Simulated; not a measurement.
# What r²SCAN and CCSD(T) cost for C5H6BFO

C5H6BFO (SMILES COB1C=CC(F)=C1) has 14 atoms, and is taken here as neutral and with spin multiplicity 1. A run at the CCSD(T)/def2-SVP level (142 basis functions) took 94 s, on 2 threads of an AMD EPYC 7R43 (Zen 3). Every run below took under five minutes.

Neighbour distances include: C–F 1.33 Å, C–O 1.41 Å, B–O 1.34 Å, C–C 1.34 to 1.50 Å. Single points, computed with an electronic-structure code. Each run used 2 threads of an AMD EPYC 7R43 (Zen 3).

| Method | Basis | Energy (hartree) | Correlation energy (hartree) | Wall time | Notes |
| --- | --- | --- | --- | --- | --- |
| MP2 | def2-TZVPP (332 functions) | −393.33880 | −1.36196 | 22 s | 8 frozen orbitals |
| CCSD(T) | def2-SVP (142 functions) | −392.70879 | −1.18713 | 94 s | 8 frozen orbitals |

No ratio is drawn from the two times, since the runs differ in settings.

Another geometry was used too. Neighbour distances include: C–F 1.34 Å, C–O 1.41 Å, B–O 1.32 Å, C–C 1.33 to 1.47 Å. Single point, run with an electronic-structure code. Settings: def2-SVP (142 functions); no search from other starts. r²SCAN-D4 took 4.2 s on 2 threads of an AMD EPYC 7R43 (Zen 3). Result: energy −393.54686 hartree, HOMO–LUMO gap 2.69 eV.

The CCSD(T)/def2-SVP run was launched with `dft run input.yaml --threads 2 --pin off --max-ram 5220MiB --events-out events.jsonl --progress --plain --runs-dir runs`.

Each time is the wall time of a single run on a host shared with other jobs, which makes it rough. The times of the program are those of a development build of December 2026. Unless noted, its times include a search for a lower state from other starts. The results hold for the settings shown, and need not be converged.
